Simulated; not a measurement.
# How long does B3LYP take for C10H11BOs?

C10H11BOs has 23 atoms, and is taken here with a charge of −1 and with spin multiplicity 2. A run at the B3LYP-D4/def2-TZVP level (447 basis functions) needed 6.0 s, on one NVIDIA H100 GPU and 2 threads of an AMD EPYC 7R13 (Zen 3), building on an earlier run.

Neighbour distances include: Os–C 2.16 to 2.22 Å, Os–B 2.63 Å, C–C 1.43 to 1.46 Å, B–C 1.53 Å. Single points, computed with an electronic-structure code. Settings: def2-TZVP (447 functions); unrestricted; no search from other starts; density fitting; core potential. Each run used one NVIDIA H100 GPU and 2 threads of an AMD EPYC 7R13 (Zen 3).

| Method | Energy (hartree) | Wall time | Notes |
| --- | --- | --- | --- |
| PBE-D4 | −502.91995 | 9.0 s | started from an earlier run |
| B97M-V | −503.40932 | 36 s | started from an earlier run |
| r²SCAN-D4 | −503.19790 | 8.5 s | started from an earlier run |
| B3LYP-D4 | −503.44321 | 6.0 s | started from an earlier run |
| HSE06-D4 | −502.87707 | 10 s | started from an earlier run |
| PBE0-D4 | −502.90304 | 13 s |  |

No ratio to PBE-D4 is drawn for the higher levels, because of different settings or a start from an earlier run. The highest filled level lies above zero in at least one run, where the extra charge is then held only by the finite basis.

The B3LYP-D4 run was launched with `dft run in.yaml --threads 2 --pin off --events-out ev --progress --plain --max-ram 32768MiB --backend cuda --devices 0, --max-vram 18GiB`.

Times are wall-clock times, each measured once on a shared host, where other jobs can slow it. Other jobs may have used the GPU too. The program was a development build of December 2026, and later builds may differ in speed. Results belong to these settings; their convergence is not shown here.
